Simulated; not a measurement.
# The cost of calculations on HfS3

The system is a crystal of composition HfS3. A run at the G₀W₀@PBE level (8 atoms, 4×4×2 k mesh) took 74 s, on one NVIDIA H100 GPU and 2 threads of an AMD EPYC 7R13 (Zen 3).

Cell: 8 atoms, space group P2_1/m, edges of 5.134, 3.599 and 9.169 Å, angles of 90°, 97.6° and 90°, 20.99 Å³ per atom. Single points, computed with an electronic-structure code. Settings: no spin polarisation.

| Method | Basis | k mesh | Gap (eV) | Pressure (GPa) | Largest force (eV/Å) | Wall time | Hardware | Notes |
| --- | --- | --- | --- | --- | --- | --- | --- | --- |
| PBE | PAW, 420 eV | 4×4×2 shifted | 1.99 | 2.0 | 0.468 | 4.6 s | 2 threads, Intel Xeon at 2.5 GHz (Skylake/Cascade Lake) | also forces and stress |
| r²SCAN | PAW, 500 eV | 4×6×2 | 1.46 | 0.9 | 0.162 | 12 s | 2 threads, Arm Neoverse V2 | also forces and stress |
| HSE06 | PAW, 420 eV | 4×6×2 | 1.98 | 0.5 | 0.041 | 69 s | 1 × NVIDIA H100 + 2 threads, AMD EPYC 7R13 (Zen 3) | also forces, stress and bands on a path |
| PBE0 | PAW, 420 eV | 4×6×2 | 2.68 | 0.5 | 0.040 | 63 s | 1 × NVIDIA H100 + 2 threads, AMD EPYC 7R13 (Zen 3) | also forces, stress and bands on a path |
| G₀W₀@HSE06 | PAW, 420 eV | 4×4×2 | 2.37 | – | – | 2.3 min | 1 × NVIDIA H100 + 2 threads, AMD EPYC 7R13 (Zen 3) | 381 empty bands; screening to 100 eV; contour deformation |
| G₀W₀@PBE | PAW, 420 eV | 4×4×2 | 2.08 | – | – | 74 s | 1 × NVIDIA H100 + 2 threads, AMD EPYC 7R13 (Zen 3) | 845 empty bands; screening to 170 eV; contour deformation |

No ratio to PBE is drawn for the higher levels, since the runs differ in hardware and settings. The 2.37 eV of G₀W₀@HSE06 is a quasiparticle gap; its starting point has 1.97 eV.

The starting cell is the same as above. Relaxations of cell and atoms, computed with an electronic-structure code. Settings: a 6×8×4 k mesh; no spin polarisation. Each run used 2 threads of an Intel Xeon at 2.5 GHz (Skylake/Cascade Lake).

| Method | Basis | Relaxed volume (Å³/atom) | Gap (eV) | Wall time |
| --- | --- | --- | --- | --- |
| PBE | PAW, 420 eV | 22.80 | 1.13 | 5.9 min |
| r²SCAN | PAW, 500 eV | 21.22 | 1.48 | 5.8 min |

No ratio is drawn from the two times, since the runs differ in settings.

The r²SCAN (relaxation) run was launched with `dft run input.yaml --threads 2 --pin off --max-ram 5120MiB --backend cpu --events-out ev --progress --plain --runs-dir out`.

Times are wall-clock times, each measured once on a host shared with other jobs, which makes it rough. Other jobs may have used the GPU too. The times of the program are those of a development build of December 2026. Gaps are read on the k mesh, which can miss the band edges. Results belong to these settings; their convergence is not shown here.
